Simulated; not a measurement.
# How long does CCSD(T) take for C3H9GaO?

C3H9GaO (SMILES CC(C)=[O+][GaH3-]) has 14 atoms, and is taken here as neutral and with spin multiplicity 1. A run at the CCSD(T)/def2-TZVPP level (298 basis functions) needed 3.9 min, on 4 threads of an Intel Xeon 6975P-C (Granite Rapids).

Neighbour distances include: Ga–O 2.11 Å, C–O 1.22 Å, C–C 1.49 Å, Ga–H 1.57 to 1.59 Å. Single points, computed with an electronic-structure code. Each run used 4 threads of an Intel Xeon 6975P-C (Granite Rapids).

| Method | Basis | Energy (hartree) | Correlation energy (hartree) | HOMO–LUMO gap (eV) | Dipole (D) | Wall time | Notes |
| --- | --- | --- | --- | --- | --- | --- | --- |
| BLYP-D4 | def2-TZVPP (298 functions) | −2119.88529 | – | 3.46 | – | 1.5 s |  |
| revPBE-D4 | def2-TZVPP (298 functions) | −2119.70628 | – | 3.49 | – | 1.5 s |  |
| B97M-V | def2-TZVPP (298 functions) | −2119.50096 | – | 4.15 | – | 6.0 s |  |
| r²SCAN-D4 | def2-TZVPP (298 functions) | −2119.75951 | – | 3.96 | 5.95 | 3.1 s | also forces |
| BHLYP-D4 | def2-TZVPP (298 functions) | −2119.74895 | – | 8.19 | – | 2.6 s |  |
| HSE06-D4 | def2-TZVPP (298 functions) | −2119.38846 | – | 4.99 | – | 2.8 s |  |
| PBE0-D4 | def2-TZVPP (298 functions) | −2119.40113 | – | 5.78 | – | 2.5 s |  |
| PBE-QIDH | def2-TZVPP (298 functions) | −2119.02952 | – | – | – | 4.8 s | 13 frozen orbitals |
| MP2 | def2-QZVPP (587 functions) | −2118.36395 | −1.28916 | – | – | 25 s | 13 frozen orbitals |
| RPA@PBE | def2-TZVPP (298 functions) | −2118.57763 | −1.63242 | – | – | 4.5 s | 13 frozen orbitals |
| CCSD(T) | def2-TZVPP (298 functions) | −2118.09856 | −1.07350 | – | – | 3.9 min | 13 frozen orbitals |

With matching settings and hardware, PBE-QIDH/def2-TZVPP took about 3.2 times as long as BLYP-D4/def2-TZVPP, RPA@PBE/def2-TZVPP about 3.0 times and CCSD(T)/def2-TZVPP about 160 times. No ratio to BLYP-D4/def2-TZVPP is drawn for r²SCAN-D4/def2-TZVPP or MP2/def2-QZVPP, since the runs differ in settings.

The CCSD(T)/def2-TZVPP run was launched with `dft run in.yaml --threads 4 --pin off --events-out ev --progress --plain --max-ram 11315MiB`.

Each time is the wall time of a single run on a host shared with other jobs, which makes it rough. The program was a development build of December 2026, and later builds may differ in speed. Unless noted, its times include a search for a lower state from other starts. Results belong to these settings; their convergence is not shown here.
